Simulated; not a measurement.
# CH3IKSe at 9 levels of theory: results, times and hardware

CH3IKSe has 7 atoms, and is taken here with a charge of −1 and with spin multiplicity 1. A run at the RPA@PBE/def2-SVP level (111 basis functions) took 13 s, on 1 thread of an Intel Xeon at 2.5 GHz (Skylake/Cascade Lake). Every run below took under a minute.

Neighbour distances: K–I 3.25 Å, K–Se 3.00 Å, C–Se 1.94 Å, C–H 1.09 Å. Single points, computed with an electronic-structure code. Settings: def2-SVP (111 functions); core potential. Each run used 1 thread of an Intel Xeon at 2.5 GHz (Skylake/Cascade Lake).

| Method | Energy (hartree) | Correlation energy (hartree) | Wall time | Notes |
| --- | --- | --- | --- | --- |
| PBE-D4 | −3338.20214 | – | 6.3 s |  |
| SVWN5 | −3332.91312 | – | 3.0 s |  |
| B97M-V | −3338.24958 | – | 35 s |  |
| HF | −3335.02497 | – | 5.7 s |  |
| B3LYP | −3339.00229 | – | 11 s |  |
| LC-ωPBE | −3338.39998 | – | 7.8 s |  |
| ωB97M-V | −3338.65308 | – | 45 s |  |
| MP2 | −3335.58045 | −0.55549 | 7.5 s | 19 frozen orbitals |
| RPA@PBE | −3335.85349 | −0.85601 | 13 s | 19 frozen orbitals |

With matching settings and hardware, B97M-V took about 5.5 times as long as PBE-D4, ωB97M-V about 7.2 times and MP2 about 1.2 times. No ratio to PBE-D4 is drawn for RPA@PBE, since the runs differ in settings.

The RPA@PBE run was launched with `dft run input.yaml --threads 1 --pin off --max-ram 2610MiB --events-out events.jsonl --progress --plain --runs-dir runs`.

Times are wall-clock times, each measured once on a host shared with other jobs, which makes it rough. The times of the program are those of a development build of December 2026. Unless noted, its times include a search for a lower state from other starts. Results belong to these settings; their convergence is not shown here.
